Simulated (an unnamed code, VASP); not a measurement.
# Timings for WSeS: PBEsol and r²SCAN

The system is a crystal of composition WSeS. A relaxation of cell and atoms at the r²SCAN+rVV10 level (6 atoms, 6×6×4 k mesh) needed 28 min in VASP, with 1 MPI rank on an AMD EPYC (Zen 5).

Starting cell: 6 atoms, space group P6_3/mmc, edges of 4.409, 4.409 and 5.657 Å, angles of 90°, 90° and 120°, 15.87 Å³ per atom. Relaxation of cell and atoms, computed with VASP 6.6.1. Settings: plane waves to 550 eV with PAW (S, Se, W_sv); a 6×6×4 k mesh; no spin polarisation. r²SCAN+rVV10 took 28 min with 1 MPI rank on an AMD EPYC (Zen 5). Result: relaxed volume 16.24 Å³/atom, no gap.

The time of r²SCAN+rVV10 includes a first relaxation with PBE, which took 2.0 min.

Starting cell: 6 atoms, space group P1, edges of 4.400, 4.452 and 5.638 Å, angles of 89.8°, 91.2° and 119.5°, 16.02 Å³ per atom. Relaxation of cell and atoms, computed with the unnamed code. Settings: plane waves to 420 eV with PAW; a 6×6×4 k mesh; no spin polarisation; PBEsol. Result: relaxed volume 21.10 Å³/atom, gap 0.20 eV.

Each step of the r²SCAN+rVV10 run was launched with `mpirun -np 1 vasp_std > vasp.out`.

Times are wall-clock times, each measured once on a host shared with other jobs, which makes it rough. Gaps are read on the k mesh, which can miss the band edges. Results belong to these settings; their convergence is not shown here.
